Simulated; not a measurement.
# Ga8SbAs7: results and run times by method

The system is a periodic cell of composition Ga8SbAs7. A run at the r²SCAN level (64 atoms, 1×1×1 shifted k mesh) needed 10 s, on one NVIDIA H100 GPU and 4 threads of an AMD EPYC 7R13 (Zen 3).

Cell: 64 atoms, space group P1, edges of 11.432 Å, angles of 90°, 23.34 Å³ per atom. Single point with forces, populations and analysis of states, computed with an electronic-structure code. Settings: plane waves to 500 eV with PAW; a 1×1×1 shifted k mesh; no spin polarisation; symmetry off. r²SCAN took 10 s on one NVIDIA H100 GPU and 4 threads of an AMD EPYC 7R13 (Zen 3). Result: gap 1.55 eV, largest force 0.038 eV/Å.

Starting cell: 64 atoms, space group P1, edges of 11.429 Å, angles of 90°, 23.33 Å³ per atom. Relaxation of the atoms and part of the cell, run with an electronic-structure code. Further output: populations. Settings: plane waves to 420 eV with PAW; a 1×1×1 shifted k mesh; no spin polarisation; symmetry off. PBEsol took 13 s on one NVIDIA H100 GPU and 4 threads of an AMD EPYC 7R13 (Zen 3). Result: relaxed volume 23.34 Å³/atom, gap 1.11 eV.

The r²SCAN run was launched with `dft run in.yaml --threads 4 --pin off --max-ram 61750MiB --runs-dir r --events-out ev --progress --plain --backend cuda --devices 0, --max-vram 37GiB`.

Times are wall-clock times, each measured once on a shared host, where other jobs can slow it. Other jobs may have used the GPU too. The program was a development build of December 2026, and later builds may differ in speed. Gaps are read on the k mesh, which can miss the band edges. The results hold for the settings shown, and need not be converged.
